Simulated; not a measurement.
# Timings for C2H6F3HfN: PBE, CCSD(T) and more

C2H6F3HfN has 13 atoms, and is taken here with a charge of +1 and with spin multiplicity 2. A run at the CCSD(T)/def2-TZVPP level (326 basis functions) took 2.0 min, on one NVIDIA H100 GPU and 2 threads of an AMD EPYC 7R13 (Zen 3). Every run below took under five minutes.

Neighbour distances include: Hf–F 1.91 to 1.92 Å, Hf–N 2.01 Å, Hf–C 3.05 to 3.06 Å, C–N 1.45 Å. Single points, computed with an electronic-structure code. Settings: unrestricted; core potential. Hardware for each run: one NVIDIA H100 GPU and 2 threads of an AMD EPYC 7R13 (Zen 3).

| Method | Basis | Energy (hartree) | Correlation energy (hartree) | Wall time | Notes |
| --- | --- | --- | --- | --- | --- |
| PBE-D4 | def2-TZVPP (326 functions) | −481.86138 | – | 4.3 s |  |
| r²SCAN-D4 | def2-TZVPP (326 functions) | −482.11826 | – | 3.7 s |  |
| B3LYP-D4 | def2-TZVPP (326 functions) | −482.32273 | – | 3.5 s |  |
| PBE0-D4 | def2-TZVPP (326 functions) | −481.83068 | – | 2.6 s |  |
| ωB97M-V | def2-TZVPP (326 functions) | −482.06649 | – | 4.6 s |  |
| B2PLYP | def2-TZVPP (326 functions) | −481.90933 | – | 3.8 s | 6 frozen orbitals |
| MP2 | def2-QZVPP (603 functions) | −481.43149 | −1.73956 | 6.0 s | 6 frozen orbitals |
| CCSD(T) | def2-TZVPP (326 functions) | −481.34160 | −1.67116 | 2.0 min | 6 frozen orbitals |

No ratio to PBE-D4/def2-TZVPP is drawn for the higher levels, because of different settings or searches for a lower state.

The CCSD(T)/def2-TZVPP run was launched with `dft run in.yaml --threads 2 --pin off --events-out ev --progress --plain --max-ram 22528MiB --backend cuda --devices 0, --max-vram 18GiB`.

Times are wall-clock times, each measured once on a shared host, where other jobs can slow it. Other jobs may have used the GPU too. The times of the program are those of a development build of December 2026. Unless noted, its times include a search for a lower state from other starts. The results hold for the settings shown, and need not be converged.
